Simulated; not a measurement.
# How long does PBE0 take for MoB6?

MoB6 has 7 atoms, and is taken here as neutral and with spin multiplicity 3, which need not be its ground state. A run at the PBE0-D4/def2-TZVP level (226 basis functions) took 9.5 s, on 4 threads of an Arm Neoverse V2. Every run below took under a minute.

Neighbour distances: Mo–B 1.96 to 2.80 Å, B–B 1.56 to 1.75 Å. Single points, run with an electronic-structure code. Settings: def2-TZVP (226 functions); unrestricted; no search from other starts; core potential. Each one ran with 4 threads of an Arm Neoverse V2.
- PBE-D4 (started from an earlier run): 5.5 s; energy −216.93839 hartree
- r²SCAN-D4 (started from an earlier run): 14 s; energy −217.06835 hartree
- PBE0-D4: 9.5 s; energy −216.90514 hartree

No ratio to PBE-D4 is drawn for r²SCAN-D4 or PBE0-D4, because of different settings or a start from an earlier run.

The PBE0-D4 run was launched with `dft run in.yaml --threads 4 --pin off --events-out ev --progress --plain --max-ram 4787MiB`.

Each time is the wall time of a single run on a shared host, where other jobs can slow it. The program was a development build of December 2026, and later builds may differ in speed. The results hold for the settings shown, and need not be converged.
